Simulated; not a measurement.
# C2H7BGeO: results and run times by method

C2H7BGeO (SMILES BC1O[CH]1[GeH3]) has 12 atoms, and is taken here as neutral and with spin multiplicity 1. A run at the CCSD(T)/def2-SVP level (123 basis functions) finished in 51 s, on 2 threads of an AMD EPYC (Zen 3).

Neighbour distances include: Ge–C 1.98 Å, C–O 1.40 to 1.44 Å, C–C 1.51 Å, B–C 1.55 Å. Single points, run with an electronic-structure code. Each one ran with 2 threads of an AMD EPYC (Zen 3).
- MP2 (def2-TZVPP, 270 functions; 13 frozen orbitals): 21 s; energy −2255.63261 hartree, correlation energy −0.92873 hartree
- CCSD(T) (def2-SVP, 123 functions; 13 frozen orbitals): 51 s; energy −2255.07451 hartree, correlation energy −0.84205 hartree

No cost ratio is given, since the runs differ in settings.

Another geometry was used too. Neighbour distances include: Ge–C 1.96 Å, C–O 1.39 to 1.41 Å, C–C 1.49 Å, B–C 1.55 Å. Single point, run with an electronic-structure code. Settings: def2-SVP (123 functions); no search from other starts. r²SCAN-D4 took 4.8 s on 2 threads of an AMD EPYC (Zen 3). Result: energy −2256.89695 hartree, HOMO–LUMO gap 3.95 eV.

The CCSD(T)/def2-SVP run was launched with `dft run input.yaml --threads 2 --pin off --max-ram 5220MiB --events-out events.jsonl --progress --plain --runs-dir runs`.

Each time is the wall time of a single run on a shared host, where other jobs can slow it. The times of the program are those of a development build of December 2026. Unless noted, its times include a search for a lower state from other starts. Results belong to these settings; their convergence is not shown here.
